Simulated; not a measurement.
# GaSiPH2F2: results and run times by method

GaSiPH2F2 (SMILES F[Si](F)=[P][GaH2]) has 7 atoms, and is taken here as neutral and with spin multiplicity 1. A run at the CCSD(T)/def2-SVP level (106 basis functions) finished in 5.7 s, on 2 threads of an Intel Xeon 6975P-C (Granite Rapids).

Neighbour distances: Ga–P 2.31 Å, Si–P 2.05 Å, Si–F 1.61 Å, Ga–H 1.56 to 1.57 Å. Single points, run with an electronic-structure code. Each run used 2 threads of an Intel Xeon 6975P-C (Granite Rapids).
- PBE0 (def2-TZVPD, 238 functions; also forces): 6.9 s; energy −2756.11887 hartree, HOMO–LUMO gap 5.36 eV, dipole 0.61 D
- MP2 (def2-TZVPP, 222 functions; 21 frozen orbitals): 4.2 s; energy −2754.16647 hartree, correlation energy −0.98414 hartree
- CCSD(T) (def2-SVP, 106 functions; 21 frozen orbitals): 5.7 s; energy −2753.26733 hartree, correlation energy −0.82641 hartree

No ratio to PBE0/def2-TZVPD is drawn for MP2/def2-TZVPP or CCSD(T)/def2-SVP, since the runs differ in settings.

The CCSD(T)/def2-SVP run was launched with `dft run input.yaml --threads 2 --pin off --max-ram 4350MiB --events-out events.jsonl --progress --plain --runs-dir runs`.

Each time is the wall time of a single run on a host shared with other jobs, which makes it rough. The times of the program are those of a development build of December 2026. Unless noted, its times include a search for a lower state from other starts. Results belong to these settings; their convergence is not shown here.
